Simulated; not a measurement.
# AlH2OCl at 12 levels of theory: results, times and hardware

AlH2OCl has 5 atoms, and is taken here as neutral and with spin multiplicity 1. A run at the CCSD(T)/def2-TZVPP level (143 basis functions) needed 8.0 s, on 2 threads of an Arm Neoverse V2. Every run below took under ten seconds.

Neighbour distances: Al–Cl 2.10 Å, Al–O 1.68 Å, Al–H 1.56 Å, O–H 0.96 Å. The geometry need not be a minimum. Single points, run with an electronic-structure code. Each one ran with 2 threads of an Arm Neoverse V2.

| Method | Basis | Energy (hartree) | Correlation energy (hartree) | HOMO–LUMO gap (eV) | Wall time | Notes |
| --- | --- | --- | --- | --- | --- | --- |
| BLYP-D4 | def2-TZVPP (143 functions) | −779.23314 | – | – | 0.90 s |  |
| PBE-D4 | def2-TZVPP (143 functions) | −778.83071 | – | – | 0.95 s |  |
| B97M-V | def2-TZVPP (143 functions) | −779.03985 | – | – | 3.8 s |  |
| r²SCAN-D4 | def2-TZVPP (143 functions) | −779.14536 | – | – | 2.1 s |  |
| HF | STO-3G (25 functions) | −768.71787 | – | – | 0.10 s |  |
| B3LYP-D4 | def2-TZVPP (143 functions) | −779.28370 | – | – | 1.2 s |  |
| PBE0-D4 | def2-TZVPP (143 functions) | −778.89142 | – | 8.35 | 1.2 s |  |
| ωB97M-V | def2-TZVPP (143 functions) | −779.17665 | – | – | 4.2 s |  |
| B2PLYP | def2-TZVPP (143 functions) | −778.94711 | – | – | 2.0 s | 11 frozen orbitals |
| MP2 | def2-QZVPP (257 functions) | −778.21292 | −0.55414 | – | 4.3 s | 11 frozen orbitals |
| RPA@PBE | def2-TZVPP (143 functions) | −778.42151 | −0.82304 | – | 2.7 s | 11 frozen orbitals |
| CCSD(T) | def2-TZVPP (143 functions) | −778.18799 | −0.55308 | – | 8.0 s | 11 frozen orbitals |

With matching settings and hardware, B2PLYP/def2-TZVPP took about 0.52 times as long as B97M-V/def2-TZVPP, RPA@PBE/def2-TZVPP about 0.71 times and CCSD(T)/def2-TZVPP about 2.1 times. A ratio under one can come from fewer iterations or a quieter host. No ratio to B97M-V/def2-TZVPP is drawn for MP2/def2-QZVPP, since the runs differ in settings.

The CCSD(T)/def2-TZVPP run was launched with `dft run in.yaml --threads 2 --pin off --events-out ev --progress --plain --max-ram 4352MiB`.

Times are wall-clock times, each measured once on a shared host, where other jobs can slow it. The program was a development build of December 2026, and later builds may differ in speed. Unless noted, its times include a search for a lower state from other starts. Results belong to these settings; their convergence is not shown here.
